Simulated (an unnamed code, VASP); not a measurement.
How long does HSE06 take for LaB2?

The system is a crystal of composition LaB2. A run at the HSE06 level (3 atoms, 4×4×3 k mesh) needed 3.0 min in VASP, with 1 MPI rank on an Intel Xeon 6975P-C (Granite Rapids).

Cell: 3 atoms, space group P6/mmm, edges of 3.329, 3.329 and 4.297 Å, angles of 90°, 90° and 120°, 13.75 Å³ per atom. Single points with forces, stress and populations, run with the unnamed code. Settings: a 12×12×8 k mesh; no spin polarisation. Each one ran with 2 threads of an Arm Neoverse V1.

Method  Basis        Gap (eV)  Pressure (GPa)  Notes
LDA     PAW, 420 eV  none      −6.7
PBEsol  PAW, 420 eV  none      −3.9
r²SCAN  PAW, 500 eV  none      1.1             also fields on a grid

No ratio to LDA is drawn for r²SCAN, since the runs differ in settings.

Another cell: 3 atoms, space group P6/mmm, edges of 3.564, 3.564 and 3.858 Å, angles of 90°, 90° and 120°, 14.14 Å³ per atom. Single point with forces and stress, run with VASP 6.6.1. Settings: plane waves to 420 eV with PAW (B, La); a 4×4×3 k mesh; no spin polarisation. HSE06 took 3.0 min with 1 MPI rank on an Intel Xeon 6975P-C (Granite Rapids). Result: no gap, pressure 1.5 GPa.

The time of HSE06 includes a first step with PBE, which took 4.7 s.

Each step of the HSE06 run was launched with:
    mpirun -np 1 vasp_std > vasp.out

Each time is the wall time of a single run on a shared host, where other jobs can slow it. The unnamed code was a development build of December 2026. The 4×4×3 mesh is coarse, and a denser one would cost more. Results belong to these settings; their convergence is not shown here.
